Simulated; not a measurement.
# CB2 at 5 levels of theory: results, times and hardware

CB2 has 3 atoms, and is taken here with a charge of −1 and with spin multiplicity 2. A run at the CCSD(T)/def2-TZVPPD level (111 basis functions) finished in 2.9 s, on 4 threads of an Arm Neoverse V2, building on an earlier run. Every run below took under ten seconds.

Neighbour distances: B–C 1.37 to 1.42 Å. Single points, run with an electronic-structure code. Settings: unrestricted; no search from other starts; started from an earlier run. Hardware for each run: 4 threads of an Arm Neoverse V2.

| Method | Basis | Energy (hartree) | Correlation energy (hartree) | Wall time | Notes |
| --- | --- | --- | --- | --- | --- |
| PBE-D4 | def2-TZVPD (111 functions) | −87.53029 | – | 0.75 s | also forces |
| r²SCAN-D4 | def2-TZVPD (111 functions) | −87.59716 | – | 2.7 s |  |
| PBE0-D4 | def2-TZVPD (111 functions) | −87.52665 | – | 0.85 s |  |
| B2PLYP | def2-TZVPD (111 functions) | −87.56663 | – | 1.2 s | 3 frozen orbitals |
| CCSD(T) | def2-TZVPPD (111 functions) | −87.42576 | −0.34359 | 2.9 s | 3 frozen orbitals |

No ratio to PBE-D4/def2-TZVPD is drawn for the higher levels, since the runs differ in settings. ⟨S²⟩ of the unrestricted determinant reaches 1.14, against 0.75 for a pure spin state. The T1 diagnostic reaches 0.072, so coupled cluster is less dependable here than usual.

The CCSD(T)/def2-TZVPPD run was launched with `dft run in.yaml --threads 4 --pin off --events-out ev --progress --plain --max-ram 3916MiB`.

Times are wall-clock times, each measured once on a host shared with other jobs, which makes it rough. The program was a development build of December 2026, and later builds may differ in speed. The results hold for the settings shown, and need not be converged.
